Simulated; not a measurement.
How long does CCSD(T) take for BSiH5SO2?

BSiH5SO2 (SMILES OB(S)O[SiH3]) has 10 atoms, and is taken here as neutral and with spin multiplicity 1. A run at the CCSD(T)/def2-TZVPP level (247 basis functions) took 32 s, on 4 threads of an AMD EPYC 9R45 (Zen 5). Every run below took under a minute.

Neighbour distances include: Si–O 1.64 Å, B–S 1.84 Å, B–O 1.35 to 1.36 Å, S–H 1.34 Å. Single points, computed with an electronic-structure code. Each run used 4 threads of an AMD EPYC 9R45 (Zen 5).

Method     Basis                       Energy (hartree)  Correlation energy (hartree)  HOMO–LUMO gap (eV)  Dipole (D)  Wall time  Notes
LDA        def2-TZVPP (247 functions)  −862.34872        –                             5.32                –           0.50 s
BLYP-D4    def2-TZVPP (247 functions)  −866.23008        –                             5.37                –           0.70 s
B97M-V     def2-TZVPP (247 functions)  −866.05192        –                             6.02                –           2.3 s
r²SCAN-D4  def2-TZVPP (247 functions)  −866.11849        –                             6.19                0.77        1.4 s      also forces
HSE06-D4   def2-TZVPP (247 functions)  −865.78278        –                             6.81                –           1.1 s
LC-ωPBE    def2-TZVPP (247 functions)  −865.94463        –                             12.53               –           0.95 s
PBE0-D4    def2-TZVPP (247 functions)  −865.80584        –                             7.59                –           1.1 s
B2PLYP     def2-TZVPP (247 functions)  −865.89236        –                             –                   –           1.8 s      13 frozen orbitals
MP2        def2-QZVPP (461 functions)  −865.04023        −0.93977                      –                   –           6.0 s      13 frozen orbitals
RPA@PBE    def2-TZVPP (247 functions)  −865.43423        −1.42920                      –                   –           1.6 s      13 frozen orbitals
CCSD(T)    def2-TZVPP (247 functions)  −865.01880        −0.94759                      –                   –           32 s       13 frozen orbitals

At the same numerical settings on the same kind of machine, B2PLYP/def2-TZVPP took about 0.76 times as long as B97M-V/def2-TZVPP, RPA@PBE/def2-TZVPP about 0.72 times and CCSD(T)/def2-TZVPP about 14 times. A ratio under one can come from fewer iterations or a quieter host. No ratio to B97M-V/def2-TZVPP is drawn for LC-ωPBE/def2-TZVPP or MP2/def2-QZVPP, because of different settings or a very short run.

The CCSD(T)/def2-TZVPP run was launched with:
    dft run in.yaml --threads 4 --pin off --events-out ev --progress --plain --max-ram 10444MiB

Each time is the wall time of a single run on a host shared with other jobs, which makes it rough. The program was a development build of December 2026, and later builds may differ in speed. Unless noted, its times include a search for a lower state from other starts. Results belong to these settings; their convergence is not shown here.
